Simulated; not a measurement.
# Timings for Si3H6BrCl: r²SCAN, CCSD(T) and more

Si3H6BrCl (SMILES [SiH3][SiH](Br)[SiH2]Cl) has 11 atoms, and is taken here as neutral and with spin multiplicity 1. A run at the CCSD(T)/def2-SVP level (134 basis functions) needed 20 s, on 2 threads of an Intel Xeon Platinum 8259CL (Cascade Lake). Every run below took under a minute.

Neighbour distances: Si–Br 2.25 Å, Si–Cl 2.08 Å, Si–Si 2.34 Å, Si–H 1.49 Å. Single points, run with an electronic-structure code. Each one ran with 2 threads of an Intel Xeon Platinum 8259CL (Cascade Lake).

| Method | Basis | Energy (hartree) | Correlation energy (hartree) | Wall time | Notes |
| --- | --- | --- | --- | --- | --- |
| MP2 | def2-TZVPP (300 functions) | −3903.18322 | −0.83176 | 16 s | 29 frozen orbitals |
| CCSD(T) | def2-SVP (134 functions) | −3902.30773 | −0.74184 | 20 s | 29 frozen orbitals |

No cost ratio is given, since the runs differ in settings.

Another geometry was used too. Neighbour distances: Si–Br 2.26 Å, Si–Cl 2.03 Å, Si–Si 2.32 to 2.33 Å, Si–H 1.46 to 1.47 Å. Single point, computed with an electronic-structure code. Settings: def2-SVP (134 functions); no search from other starts. r²SCAN-D4 took 2.8 s on 2 threads of an Intel Xeon Platinum 8259CL (Cascade Lake). Result: energy −3905.67984 hartree, HOMO–LUMO gap 5.00 eV.

The CCSD(T)/def2-SVP run was launched with `dft run input.yaml --threads 2 --pin off --max-ram 5220MiB --events-out events.jsonl --progress --plain --runs-dir runs`.

Each time is the wall time of a single run on a shared host, where other jobs can slow it. The times of the program are those of a development build of December 2026. Unless noted, its times include a search for a lower state from other starts. The results hold for the settings shown, and need not be converged.
